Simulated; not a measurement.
# What PBE and r²SCAN cost for Lu6WO12

The system is a crystal of composition Lu6WO12. A run at the r²SCAN level (19 atoms, 4×4×4 k mesh) took 88 s, on 1 thread of an Intel Xeon Platinum 8259CL (Cascade Lake).

Cell: 19 atoms, space group R-3, edges of 6.274 Å, angles of 98.8°, 12.49 Å³ per atom. Single points with forces, stress, populations and field gradients, run with an electronic-structure code. Settings: a 4×4×4 k mesh; no spin polarisation. Hardware for each run: 1 thread of an Intel Xeon Platinum 8259CL (Cascade Lake).
- PBE (plane waves to 420 eV with PAW; also fields on a grid): 65 s; gap 2.75 eV, pressure 8.9 GPa, largest force 0.236 eV/Å
- r²SCAN (plane waves to 500 eV with PAW): 88 s; gap 2.99 eV, pressure 4.1 GPa, largest force 0.367 eV/Å

No ratio is drawn from the two times, since the runs differ in settings.

The r²SCAN run was launched with `dft run input.yaml --threads 1 --pin off --max-ram 2560MiB --backend cpu --events-out ev --progress --plain --runs-dir out`.

Times are wall-clock times, each measured once on a host shared with other jobs, which makes it rough. The times of the program are those of a development build of December 2026. Gaps are read on the k mesh, which can miss the band edges. The results hold for the settings shown, and need not be converged.
